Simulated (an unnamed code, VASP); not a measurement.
# Rb3InF6 at 2 levels of theory: results, times and hardware

The system is a crystal of composition Rb3InF6. A relaxation of cell and atoms at the r²SCAN+rVV10 level (10 atoms, 4×4×4 k mesh) finished in 41 s in the unnamed code, on 4 threads of an Arm Neoverse V2.

Starting cell: 10 atoms, space group R-3, edges of 6.461 Å, angles of 62.1°, 19.97 Å³ per atom. Relaxation of cell and atoms, computed with the unnamed code. Settings: plane waves to 500 eV with PAW; a 4×4×4 k mesh; no spin polarisation. r²SCAN+rVV10 took 41 s on 4 threads of an Arm Neoverse V2. Result: relaxed volume 19.49 Å³/atom, gap 6.19 eV.

The cell is the same as at the start above. Single point with forces, stress and fields on a grid, computed with VASP 6.6.1. Settings: plane waves to 600 eV with PAW (F, In_d, Rb_sv); a 4×4×4 k mesh; no spin polarisation; PBEsol. Result: gap 5.38 eV, pressure 0.1 GPa, largest force 0.055 eV/Å.

The r²SCAN+rVV10 run was launched with `dft run input.yaml --threads 4 --pin off --max-ram 4608MiB --backend cpu --events-out ev --progress --plain --runs-dir out`.

Times are wall-clock times, each measured once on a host shared with other jobs, which makes it rough. The times of the unnamed code are those of a development build of December 2026. Gaps are read on the k mesh, which can miss the band edges. The results hold for the settings shown, and need not be converged.
